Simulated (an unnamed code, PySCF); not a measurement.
# The cost of calculations on C6H6

C6H6 (SMILES C1=CC2C=CC12) has 12 atoms, and is taken here as neutral and with spin multiplicity 1. A run at the CCSD(T)/def2-TZVPP level (270 basis functions) finished in 2.4 min in the unnamed code, on 4 threads of an Intel Xeon at 2.8 GHz. Every run below took under five minutes.

Neighbour distances: C–C 1.33 to 1.56 Å, C–H 1.08 to 1.09 Å. Single points, run with the unnamed code. Each run used 4 threads of an Intel Xeon at 2.8 GHz.

| Method | Basis | Energy (hartree) | Correlation energy (hartree) | HOMO–LUMO gap (eV) | Wall time | Notes |
| --- | --- | --- | --- | --- | --- | --- |
| BLYP-D4 | def2-TZVPP (270 functions) | −232.11447 | – | 4.60 | 2.2 s |  |
| revPBE-D4 | def2-TZVPP (270 functions) | −232.17597 | – | 4.67 | 2.2 s |  |
| B97M-V | def2-TZVPP (270 functions) | −232.21457 | – | 5.07 | 8.5 s |  |
| r²SCAN-D4 | def2-TZVPP (270 functions) | −232.05954 | – | 5.02 | 4.5 s | also forces |
| HSE06-D4 | def2-TZVPP (270 functions) | −231.91491 | – | 5.94 | 3.5 s |  |
| PBE0-D4 | def2-TZVPP (270 functions) | −231.92920 | – | 6.73 | 3.0 s |  |
| ωB97X-V | def2-TZVPP (270 functions) | −232.13797 | – | 11.27 | 7.5 s |  |
| B2PLYP | def2-TZVPP (270 functions) | −231.98802 | – | – | 6.5 s | 6 frozen orbitals |
| MP2 | def2-QZVPP (522 functions) | −231.67372 | −1.01545 | – | 45 s | 6 frozen orbitals |
| RPA@PBE | def2-TZVPP (270 functions) | −232.12983 | −1.53542 | – | 5.5 s | 6 frozen orbitals |
| CCSD(T) | def2-TZVPP (270 functions) | −231.68547 | −1.03712 | – | 2.4 min | 6 frozen orbitals |

On like hardware and at like settings, B2PLYP/def2-TZVPP took about 3.0 times as long as BLYP-D4/def2-TZVPP, RPA@PBE/def2-TZVPP about 2.5 times and CCSD(T)/def2-TZVPP about 65 times. No ratio to BLYP-D4/def2-TZVPP is drawn for r²SCAN-D4/def2-TZVPP or MP2/def2-QZVPP, since the runs differ in settings.

Another geometry was used too. Neighbour distances: C–C 1.33 to 1.56 Å, C–H 1.07 to 1.08 Å. NMR calculations, run with PySCF 2.14.0 (with in-house routines). Settings: density fitting. Hardware for each run: 1 thread of an AMD EPYC 9R45 (Zen 5).

| Method | Basis | Mean C shielding (ppm) | Mean H shielding (ppm) | HOMO–LUMO gap (eV) |
| --- | --- | --- | --- | --- |
| PBE | def2-SVP (114 functions) | 81.8 | 25.95 | 4.59 |
| LC-ωPBE | ANO-RCC-VDZP (114 functions) | 77.4 | 25.65 | 11.69 |

The CCSD(T)/def2-TZVPP run was launched with `dft run in.yaml --threads 4 --pin off --events-out ev --progress --plain --max-ram 10444MiB`.

Each time is the wall time of a single run on a shared host, where other jobs can slow it. The times of the unnamed code are those of a development build of December 2026. Unless noted, its times include a search for a lower state from other starts. The results hold for the settings shown, and need not be converged.
